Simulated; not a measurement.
C2H5F3OSi at 2 levels of theory: results, times and hardware

C2H5F3OSi has 12 atoms, and is taken here with a charge of −1 and with spin multiplicity 2. A run at the RPA@HF/def2-TZVP level (253 basis functions) needed 4.9 s, on 4 threads of an AMD EPYC 9R45 (Zen 5). Every run below took under ten seconds.

Neighbour distances include: Si–O 1.65 Å, C–F 1.33 to 1.34 Å, C–O 1.39 Å, C–C 1.51 Å. Single point, computed with an electronic-structure code. Settings: def2-mTZVPP (186 functions); unrestricted. revPBE-D4 took 1.2 s on 4 threads of an AMD EPYC 9R45 (Zen 5). Result: energy −743.44122 hartree.

Another geometry was used too. Neighbour distances include: Si–O 1.69 Å, C–F 1.27 to 1.32 Å, C–O 1.32 Å, C–C 1.58 Å. The geometry need not be a minimum. Single point, computed with an electronic-structure code. Settings: def2-TZVP (253 functions); unrestricted. RPA@HF (11 frozen orbitals) took 4.9 s on 4 threads of an AMD EPYC 9R45 (Zen 5). Result: energy −742.57629 hartree, correlation energy −1.66754 hartree.

The RPA@HF/def2-TZVP run was launched with:
    dft run in.yaml --threads 4 --pin off --events-out ev --progress --plain --max-ram 11315MiB

Times are wall-clock times, each measured once on a shared host, where other jobs can slow it. The program was a development build of December 2026, and later builds may differ in speed. Unless noted, its times include a search for a lower state from other starts. Results belong to these settings; their convergence is not shown here.
